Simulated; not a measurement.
# Timings for GeNH4OF: BLYP, CCSD(T) and more

GeNH4OF (SMILES [NH2][GeH]([OH])[F]) has 8 atoms, and is taken here as neutral and with spin multiplicity 1. A run at the CCSD(T)/def2-TZVPP level (197 basis functions) finished in 2.9 min, on 2 threads of an Arm Neoverse V1. Every run below took under five minutes.

Neighbour distances include: Ge–F 1.75 Å, Ge–O 1.76 Å, Ge–N 1.80 Å, Ge–H 1.53 Å. Single points, run with an electronic-structure code. Each one ran with 2 threads of an Arm Neoverse V1.

| Method | Basis | Energy (hartree) | Correlation energy (hartree) | HOMO–LUMO gap (eV) | Dipole (D) | Wall time | Notes |
| --- | --- | --- | --- | --- | --- | --- | --- |
| BLYP-D4 | def2-TZVPP (197 functions) | −2309.44825 | – | 5.93 | – | 2.7 s |  |
| revPBE-D4 | def2-TZVPP (197 functions) | −2309.19505 | – | 6.11 | – | 2.5 s |  |
| B97M-V | def2-TZVPP (197 functions) | −2308.96533 | – | 6.76 | – | 12 s |  |
| r²SCAN-D4 | def2-TZVPP (197 functions) | −2309.30830 | – | 6.97 | 0.88 | 6.5 s | also forces |
| HSE06-D4 | def2-TZVPP (197 functions) | −2308.91441 | – | 7.82 | – | 4.3 s |  |
| PBE0-D4 | def2-TZVPP (197 functions) | −2308.92426 | – | 8.60 | – | 3.9 s |  |
| ωB97X-V | def2-TZVPP (197 functions) | −2309.15651 | – | 13.13 | – | 11 s |  |
| PBE-QIDH | def2-TZVPP (197 functions) | −2308.57079 | – | – | – | 7.0 s | 12 frozen orbitals |
| MP2 | def2-QZVPP (380 functions) | −2307.98630 | −1.28564 | – | – | 26 s | 12 frozen orbitals |
| RPA@PBE | def2-TZVPP (197 functions) | −2308.04736 | −1.46736 | – | – | 7.0 s | 12 frozen orbitals |
| CCSD(T) | def2-TZVPP (197 functions) | −2307.65085 | −1.00397 | – | – | 2.9 min | 12 frozen orbitals |

At the same numerical settings on the same kind of machine, PBE-QIDH/def2-TZVPP took about 2.6 times as long as BLYP-D4/def2-TZVPP, RPA@PBE/def2-TZVPP about 2.6 times and CCSD(T)/def2-TZVPP about 65 times. No ratio to BLYP-D4/def2-TZVPP is drawn for r²SCAN-D4/def2-TZVPP or MP2/def2-QZVPP, since the runs differ in settings.

The CCSD(T)/def2-TZVPP run was launched with `dft run in.yaml --threads 2 --pin off --events-out ev --progress --plain --max-ram 4352MiB`.

Each time is the wall time of a single run on a shared host, where other jobs can slow it. The times of the program are those of a development build of December 2026. Unless noted, its times include a search for a lower state from other starts. The results hold for the settings shown, and need not be converged.
